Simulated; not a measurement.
# Cs3I4 at 7 levels of theory: results, times and hardware

Cs3I4 has 7 atoms, and is taken here as neutral and with spin multiplicity 2. A run at the RPA@PBE/def2-TZVP level (287 basis functions) needed 29 s, on 4 threads of an Intel Xeon 6975P-C (Granite Rapids), building on an earlier run.

Neighbour distances: Cs–Cs 5.39 Å, Cs–I 3.55 to 4.08 Å, I–I 3.27 Å. Single points, run with an electronic-structure code. Settings: def2-TZVP (287 functions); unrestricted; no search from other starts; core potential; started from an earlier run. Each one ran with 4 threads of an Intel Xeon 6975P-C (Granite Rapids).

| Method | Energy (hartree) | Correlation energy (hartree) | Dipole (D) | Wall time | Notes |
| --- | --- | --- | --- | --- | --- |
| PBE-D4 | −1251.63640 | – | 7.81 | 9.5 s | also forces |
| revPBE-D4 | −1251.92058 | – | – | 8.5 s |  |
| r²SCAN-D4 | −1252.17009 | – | – | 15 s |  |
| PBE0-D4 | −1251.72651 | – | – | 15 s |  |
| r²SCANh-D4 | −1252.11076 | – | – | 22 s |  |
| MP2 | −1248.91412 | −2.31347 | – | 18 s | 16 frozen orbitals |
| RPA@PBE | −1249.49014 | −2.94133 | – | 29 s | 16 frozen orbitals |

No ratio to PBE-D4 is drawn for the higher levels, since the runs differ in settings.

The RPA@PBE run was launched with `dft run in.yaml --threads 4 --pin off --events-out ev --progress --plain --max-ram 4787MiB`.

Times are wall-clock times, each measured once on a shared host, where other jobs can slow it. The times of the program are those of a development build of December 2026. Results belong to these settings; their convergence is not shown here.
